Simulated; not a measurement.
# What LDA and CCSD(T) cost for C7H16BN

C7H16BN (SMILES BN(CC=C)C(C)(C)C) has 25 atoms, and is taken here as neutral and with spin multiplicity 1. A run at the CCSD(T)/def2-TZVPP level (503 basis functions) took 37 s, on one NVIDIA H100 GPU and 4 threads of an AMD EPYC 7R13 (Zen 3). Every run below took under a minute.

Neighbour distances include: C–N 1.46 to 1.48 Å, B–N 1.39 Å, C–C 1.32 to 1.53 Å, C–H 1.08 to 1.10 Å. Single points, run with an electronic-structure code. Each run used one NVIDIA H100 GPU and 4 threads of an AMD EPYC 7R13 (Zen 3).

| Method | Basis | Energy (hartree) | Correlation energy (hartree) | HOMO–LUMO gap (eV) | Dipole (D) | Wall time | Notes |
| --- | --- | --- | --- | --- | --- | --- | --- |
| LDA | def2-TZVPP (503 functions) | −352.76178 | – | 5.23 | – | 1.9 s |  |
| revPBE-D4 | def2-TZVPP (503 functions) | −356.06072 | – | 5.35 | – | 3.2 s |  |
| B97M-V | def2-TZVPP (503 functions) | −356.12420 | – | 5.78 | – | 4.3 s |  |
| r²SCAN-D4 | def2-TZVPP (503 functions) | −355.89101 | – | 5.81 | 2.11 | 3.3 s | also forces |
| HSE06-D4 | def2-TZVPP (503 functions) | −355.65848 | – | 6.64 | – | 2.7 s |  |
| PBE0-D4 | def2-TZVPP (503 functions) | −355.68254 | – | 7.41 | – | 3.7 s |  |
| r²SCANh-D4 | def2-TZVPP (503 functions) | −355.87913 | – | 6.60 | – | 6.5 s |  |
| B2PLYP | def2-TZVPP (503 functions) | −355.77147 | – | – | – | 5.5 s | 9 frozen orbitals |
| MP2 | def2-QZVPP (993 functions) | −355.28672 | −1.62242 | – | – | 9.5 s | 9 frozen orbitals |
| RPA@PBE | def2-TZVPP (503 functions) | −356.11051 | −2.55072 | – | – | 3.9 s | 9 frozen orbitals |
| CCSD(T) | def2-TZVPP (503 functions) | −355.32707 | −1.67927 | – | – | 37 s | 9 frozen orbitals |

No ratio to LDA/def2-TZVPP is drawn for the higher levels, because of different settings or a GPU on a shared host.

The CCSD(T)/def2-TZVPP run was launched with `dft run in.yaml --threads 4 --pin off --events-out ev --progress --plain --max-ram 46080MiB --backend cuda --devices 0, --max-vram 37GiB`.

Times are wall-clock times, each measured once on a host shared with other jobs, which makes it rough. Other jobs may have used the GPU too. The program was a development build of December 2026, and later builds may differ in speed. Unless noted, its times include a search for a lower state from other starts. The results hold for the settings shown, and need not be converged.
